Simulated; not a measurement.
# C3H8SSi at 11 levels of theory: results, times and hardware

C3H8SSi (SMILES C=CCS[SiH3]) has 13 atoms, and is taken here as neutral and with spin multiplicity 1. A run at the CCSD(T)/def2-TZVPP level (289 basis functions) took 3.3 min, on 4 threads of an Arm Neoverse V2. Every run below took under five minutes.

Neighbour distances include: Si–S 2.13 Å, C–S 1.83 Å, C–C 1.33 to 1.48 Å, Si–H 1.48 to 1.49 Å. Single points, run with an electronic-structure code. Each run used 4 threads of an Arm Neoverse V2.

| Method | Basis | Energy (hartree) | Correlation energy (hartree) | HOMO–LUMO gap (eV) | Dipole (D) | Wall time | Notes |
| --- | --- | --- | --- | --- | --- | --- | --- |
| LDA | def2-TZVPP (289 functions) | −803.20480 | – | 4.36 | – | 1.4 s |  |
| revPBE-D4 | def2-TZVPP (289 functions) | −806.73882 | – | 4.55 | – | 2.2 s |  |
| B97M-V | def2-TZVPP (289 functions) | −806.70406 | – | 5.14 | – | 11 s |  |
| r²SCAN-D4 | def2-TZVPP (289 functions) | −806.74748 | – | 4.96 | 1.47 | 5.5 s | also forces |
| HSE06-D4 | def2-TZVPP (289 functions) | −806.45131 | – | 5.90 | – | 3.7 s |  |
| PBE0-D4 | def2-TZVPP (289 functions) | −806.47353 | – | 6.68 | – | 3.4 s |  |
| r²SCAN0-D4 | def2-TZVPP (289 functions) | −806.72975 | – | 6.97 | – | 5.5 s |  |
| PBE-QIDH | def2-TZVPP (289 functions) | −806.27593 | – | – | – | 6.5 s | 13 frozen orbitals |
| MP2 | def2-QZVPP (551 functions) | −805.67295 | −0.86013 | – | – | 27 s | 13 frozen orbitals |
| RPA@PBE | def2-TZVPP (289 functions) | −806.11718 | −1.39010 | – | – | 6.0 s | 13 frozen orbitals |
| CCSD(T) | def2-TZVPP (289 functions) | −805.69069 | −0.90349 | – | – | 3.3 min | 13 frozen orbitals |

At the same numerical settings on the same kind of machine, PBE-QIDH/def2-TZVPP took about 4.5 times as long as LDA/def2-TZVPP, RPA@PBE/def2-TZVPP about 4.1 times and CCSD(T)/def2-TZVPP about 140 times. No ratio to LDA/def2-TZVPP is drawn for r²SCAN-D4/def2-TZVPP or MP2/def2-QZVPP, since the runs differ in settings.

The CCSD(T)/def2-TZVPP run was launched with `dft run in.yaml --threads 4 --pin off --events-out ev --progress --plain --max-ram 10444MiB`.

Times are wall-clock times, each measured once on a shared host, where other jobs can slow it. The program was a development build of December 2026, and later builds may differ in speed. Unless noted, its times include a search for a lower state from other starts. The results hold for the settings shown, and need not be converged.
